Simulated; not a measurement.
# How long does PBE0 take for BHClF?

BHClF has 4 atoms, and is taken here as neutral and with spin multiplicity 1. A geometry optimisation at the PBE0-D4/def2-SVP level (51 basis functions) finished in 18 s, on 1 thread of an Arm Neoverse V2. Every run below took under a minute.

Neighbour distances at the start: B–F 1.26 Å, Cl–H 1.33 Å. No bond of normal length joins BF and HCl, which come within 2.39 Å. Geometry optimisation, run with an electronic-structure code. Settings: def2-SVP (51 functions). PBE0-D4 took 18 s on 1 thread of an Arm Neoverse V2. Result: energy −584.93806 hartree, dipole 3.53 D.

Neighbour distances at the start: B–F 1.26 Å, Cl–H 1.33 Å. No bond of normal length joins BF and HCl, which come within 2.39 Å. Geometry optimisation, run with an electronic-structure code. Settings: def2-SVP (51 functions). r²SCANh took 44 s on 1 thread of an Arm Neoverse V1. Result: energy −585.12132 hartree, dipole 3.60 D.

The PBE0-D4 run was launched with `dft run input.yaml --threads 1 --pin off --max-ram 2048MiB --backend cpu --events-out ev --progress --plain --runs-dir out`.

Each time is the wall time of a single run on a host shared with other jobs, which makes it rough. The program was a development build of December 2026, and later builds may differ in speed. Unless noted, its times include a search for a lower state from other starts. Results belong to these settings; their convergence is not shown here.
